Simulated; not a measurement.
# What ωB97X-V and B2GP-PLYP cost for C4H6F2Ge

C4H6F2Ge (SMILES C=[CH][Ge]([F])([F])[CH]=C) has 13 atoms, and is taken here as neutral and with spin multiplicity 3, which need not be its ground state. A run at the B2GP-PLYP/def2-TZVPD level (336 basis functions) finished in 83 s, on 8 threads of an AMD EPYC. Every run below took under five minutes.

Neighbour distances: Ge–F 1.73 Å, Ge–C 1.92 Å, C–C 1.33 Å, C–H 1.09 Å. Single points, run with an electronic-structure code. Settings: unrestricted. Each run used 8 threads of an AMD EPYC.

| Method | Basis | Energy (hartree) | Dipole (D) | Wall time | Notes |
| --- | --- | --- | --- | --- | --- |
| ωB97X-V | def2-TZVP (270 functions) | −2432.44730 | 3.84 | 24 s | also forces |
| B2GP-PLYP | def2-TZVPD (336 functions) | −2449.32916 | – | 83 s | 15 frozen orbitals; scalar-relativistic |

No cost ratio is given, since the runs differ in settings.

The B2GP-PLYP/def2-TZVPD run was launched with `dft run in.yaml --threads 8 --pin off --events-out ev --progress --plain --max-ram 20889MiB`.

Each time is the wall time of a single run on a shared host, where other jobs can slow it. The program was a development build of December 2026, and later builds may differ in speed. Unless noted, its times include a search for a lower state from other starts. Results belong to these settings; their convergence is not shown here.
